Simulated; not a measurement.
# How long does HSE06 take for Ba7Hf8WO24?

The system is a supercell of composition Ba7Hf8WO24 with a charge of +2 per cell. A run at the HSE06 level (40 atoms, 1×1×1 shifted k mesh) took 3.1 min, on 7 threads of an Arm Neoverse V2.

Cell: 40 atoms, edges of 8.315 Å, angles of 90°, 14.37 Å³ per atom. Single point with forces, populations and analysis of states, computed with an electronic-structure code. Settings: plane waves to 420 eV with PAW; a 1×1×1 shifted k mesh; no spin polarisation; symmetry off. HSE06 took 3.1 min on 7 threads of an Arm Neoverse V2. Result: gap 2.82 eV, largest force 0.236 eV/Å.

Starting cell: 40 atoms, edges of 8.315 Å, angles of 90°, 14.37 Å³ per atom. Its atoms' positions may differ from those above. Relaxation of the atoms, computed with an electronic-structure code. Further output: populations. Settings: plane waves to 420 eV with PAW; a 1×1×1 shifted k mesh; no spin polarisation; symmetry off. PBEsol took 87 s on 7 threads of an Arm Neoverse V2. Result: gap 1.27 eV.

The HSE06 run was launched with `dft run in.yaml --threads 7 --pin off --max-ram 13300MiB --runs-dir r --events-out ev --progress --plain`.

Times are wall-clock times, each measured once on a shared host, where other jobs can slow it. The program was a development build of December 2026, and later builds may differ in speed. Gaps lie between the cell's highest filled and lowest empty level on the k mesh. The 1×1×1 mesh is coarse, and a denser one would cost more. The results hold for the settings shown, and need not be converged.
